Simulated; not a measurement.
The cost of calculations on C2H5Si

C2H5Si has 8 atoms, and is taken here as neutral and with spin multiplicity 2. A run at the CCSD(T)/def2-TZVPP level (174 basis functions) finished in 35 s, on 2 threads of an Intel Xeon 6975P-C (Granite Rapids).

Neighbour distances: Si–C 1.75 Å, Si–H 1.48 Å, C–H 1.08 Å. Single points, computed with an electronic-structure code. Settings: def2-TZVPP (174 functions); unrestricted. Hardware for each run: 2 threads of an Intel Xeon 6975P-C (Granite Rapids).

Method     Energy (hartree)  Correlation energy (hartree)  Wall time  Notes
PBE-D4     −368.39710        –                             1.4 s
r²SCAN-D4  −368.58338        –                             2.5 s
B3LYP-D4   −368.69231        –                             1.9 s
PBE0-D4    −368.43454        –                             1.9 s
ωB97M-V    −368.58016        –                             5.5 s
CCSD(T)    −368.02473        −0.48628                      35 s       7 frozen orbitals

No ratio to PBE-D4 is drawn for the higher levels, because of different settings or searches for a lower state. ⟨S²⟩ of the unrestricted determinant reaches 1.05, against 0.75 for a pure spin state.

The CCSD(T) run was launched with:
    dft run in.yaml --threads 2 --pin off --events-out ev --progress --plain --max-ram 4352MiB

Each time is the wall time of a single run on a host shared with other jobs, which makes it rough. The times of the program are those of a development build of December 2026. Unless noted, its times include a search for a lower state from other starts. The results hold for the settings shown, and need not be converged.
